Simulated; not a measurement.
# Hf4O6: results and run times by method

Hf4O6 has 10 atoms, and is taken here with a charge of +1 and with spin multiplicity 2. A run at the RPA@PBE/def2-SVP level (212 basis functions) took 22 s, on 4 threads of an Arm Neoverse V2, building on an earlier run.

Neighbour distances: Hf–Hf 3.03 to 3.18 Å, Hf–O 1.97 to 1.98 Å. Single points, computed with an electronic-structure code. Settings: unrestricted; no search from other starts; core potential; started from an earlier run. Each run used 4 threads of an Arm Neoverse V2.

| Method | Basis | Energy (hartree) | Correlation energy (hartree) | Wall time | Notes |
| --- | --- | --- | --- | --- | --- |
| PBE-D4 | def2-SVP (212 functions) | −643.17491 | – | 12 s |  |
| r²SCAN-D4 | def2-TZVP (346 functions) | −643.99855 | – | 1.7 min | also forces |
| HF | def2-TZVP (346 functions) | −639.72140 | – | 2.2 min |  |
| B3LYP-D4 | def2-TZVP (346 functions) | −644.15559 | – | 47 s |  |
| PBE0-D4 | def2-SVP (212 functions) | −642.97628 | – | 20 s |  |
| MP2 | def2-SVP (212 functions) | −641.12372 | −2.02811 | 13 s | 6 frozen orbitals |
| RPA@PBE | def2-SVP (212 functions) | −641.81869 | −2.92383 | 22 s | 6 frozen orbitals |

No ratio to PBE-D4/def2-SVP is drawn for the higher levels, because of different settings or a start from an earlier run. ⟨S²⟩ of the unrestricted determinant reaches 0.99, against 0.75 for a pure spin state.

The RPA@PBE/def2-SVP run was launched with `dft run in.yaml --threads 4 --pin off --events-out ev --progress --plain --max-ram 6963MiB`.

Each time is the wall time of a single run on a host shared with other jobs, which makes it rough. The program was a development build of December 2026, and later builds may differ in speed. The results hold for the settings shown, and need not be converged.
